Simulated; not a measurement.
# The cost of calculations on C5H7Cl2F

C5H7Cl2F (SMILES FC1(C(Cl)Cl)CCC1) has 15 atoms, and is taken here as neutral and with spin multiplicity 1. A run at the r²SCAN-D4/def2-SVP level (155 basis functions) finished in 2.7 s, on 4 threads of an Arm Neoverse V1.

Neighbour distances: C–Cl 1.78 Å, C–F 1.38 Å, C–C 1.52 to 1.54 Å, C–H 1.09 Å. Single points, run with an electronic-structure code. Each one ran with 4 threads of an Arm Neoverse V1.

| Method | Basis | Energy (hartree) | Wall time | Notes |
| --- | --- | --- | --- | --- |
| r²SCAN-D4 | def2-SVP (155 functions) | −1214.23692 | 2.7 s | no search from other starts |
| HF | STO-3G (55 functions) | −1198.29936 | 0.26 s |  |

No ratio is drawn from the two times, since the runs differ in settings.

The r²SCAN-D4/def2-SVP run was launched with `dft run input.yaml --threads 4 --pin off --max-ram 7830MiB --events-out events.jsonl --progress --plain --runs-dir runs`.

Each time is the wall time of a single run on a host shared with other jobs, which makes it rough. The program was a development build of December 2026, and later builds may differ in speed. Unless noted, its times include a search for a lower state from other starts. The results hold for the settings shown, and need not be converged.
